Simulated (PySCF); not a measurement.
# Timings for C5H8N2O2: OLYP and PBE0

C5H8N2O2 (SMILES COc1cn[nH]c1OC) has 17 atoms, and is taken here as neutral and with spin multiplicity 1. A TDDFT calculation at the PBE0/def2-SVPD level (250 basis functions) needed 64 s in PySCF, on 1 thread of an Intel Xeon Platinum 8375C (Ice Lake). Every run below took under five minutes.

Neighbour distances include: C–O 1.35 to 1.41 Å, N–N 1.33 Å, C–N 1.32 to 1.35 Å, C–C 1.39 to 1.41 Å. TDDFT calculations with polarisability, run with PySCF 2.14.0 (with in-house routines). Settings: density fitting.
- OLYP (6-31++G**, 210 functions; 1 singlet; Tamm–Dancoff): 46 s on 1 thread of an Arm Neoverse V1; lowest singlet excitation 3.65 eV, HOMO–LUMO gap 3.64 eV
- PBE0 (def2-SVPD, 250 functions; 6 singlets and 2 triplets): 64 s on 1 thread of an Intel Xeon Platinum 8375C (Ice Lake); lowest singlet excitation 5.41 eV, HOMO–LUMO gap 6.53 eV

No cost ratio is given, since the runs differ in hardware and settings.

Each time is the wall time of a single run on a host shared with other jobs, which makes it rough. Results belong to these settings; their convergence is not shown here.
